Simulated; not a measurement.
# How long does HSE06 take for CrO2?

CrO2 has 3 atoms, and is taken here as neutral and with spin multiplicity 1. A run at the HSE06-D4/def2-TZVP level (107 basis functions) took 2.8 s, on 4 threads of an Arm Neoverse V1, building on an earlier run. Every run below took under ten seconds.

Neighbour distances: Cr–O 1.77 Å, O–O 1.42 Å. Single points, run with an electronic-structure code. Settings: def2-TZVP (107 functions); no search from other starts; started from an earlier run. Hardware for each run: 4 threads of an Arm Neoverse V1.

| Method | Energy (hartree) | HOMO–LUMO gap (eV) | Dipole (D) | Wall time | Notes |
| --- | --- | --- | --- | --- | --- |
| PBE-D4 | −1194.43810 | – | 4.48 | 1.1 s | also forces |
| r²SCAN-D4 | −1194.69068 | 0.28 | – | 3.6 s |  |
| HSE06-D4 | −1194.38569 | 2.16 | – | 2.8 s |  |
| LC-ωPBE | −1194.48848 | 7.71 | – | 2.9 s |  |
| PBE0-D4 | −1194.39930 | 2.94 | – | 1.9 s |  |

No ratio to PBE-D4 is drawn for the higher levels, since the runs differ in settings.

The HSE06-D4 run was launched with `dft run in.yaml --threads 4 --pin off --events-out ev --progress --plain --max-ram 3916MiB`.

Times are wall-clock times, each measured once on a shared host, where other jobs can slow it. The times of the program are those of a development build of December 2026. The results hold for the settings shown, and need not be converged.
